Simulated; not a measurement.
# B2H3OF: results and run times by method

B2H3OF (SMILES OBBF) has 7 atoms, and is taken here as neutral and with spin multiplicity 1. A run at the CCSD(T)/def2-TZVPP level (166 basis functions) took 30 s, on 2 threads of an Arm Neoverse V2.

Neighbour distances include: B–F 1.33 Å, B–O 1.35 Å, B–B 1.71 Å, O–H 0.96 Å. Single points, run with an electronic-structure code. Settings: def2-TZVPP (166 functions). Hardware for each run: 2 threads of an Arm Neoverse V2.

| Method | Energy (hartree) | Correlation energy (hartree) | HOMO–LUMO gap (eV) | Wall time | Notes |
| --- | --- | --- | --- | --- | --- |
| PBE-D4 | −226.47083 | – | – | 1.2 s |  |
| r²SCAN-D4 | −226.61651 | – | – | 2.3 s |  |
| B3LYP-D4 | −226.75310 | – | – | 1.6 s |  |
| PBE0-D4 | −226.48398 | – | 6.71 | 1.5 s |  |
| ωB97M-V | −226.65859 | – | – | 5.5 s |  |
| CCSD(T) | −226.31823 | −0.72702 | – | 30 s | 4 frozen orbitals |

With matching settings and hardware, r²SCAN-D4 took about 1.8 times as long as PBE-D4, ωB97M-V about 4.4 times and CCSD(T) about 24 times.

Neighbour distances at the start include: B–F 1.34 Å, B–O 1.36 Å, B–B 1.71 Å, O–H 0.98 Å. Geometry optimisation, computed with an electronic-structure code. Settings: def2-TZVP. MP2 took 77 s on 1 thread of an Arm Neoverse V1. Result: energy −226.26174 hartree, correlation energy −0.67282 hartree.

The CCSD(T)/def2-TZVPP run was launched with `dft run in.yaml --threads 2 --pin off --events-out ev --progress --plain --max-ram 4352MiB`.

Each time is the wall time of a single run on a shared host, where other jobs can slow it. The times of the program are those of a development build of December 2026. Unless noted, its times include a search for a lower state from other starts. The results hold for the settings shown, and need not be converged.
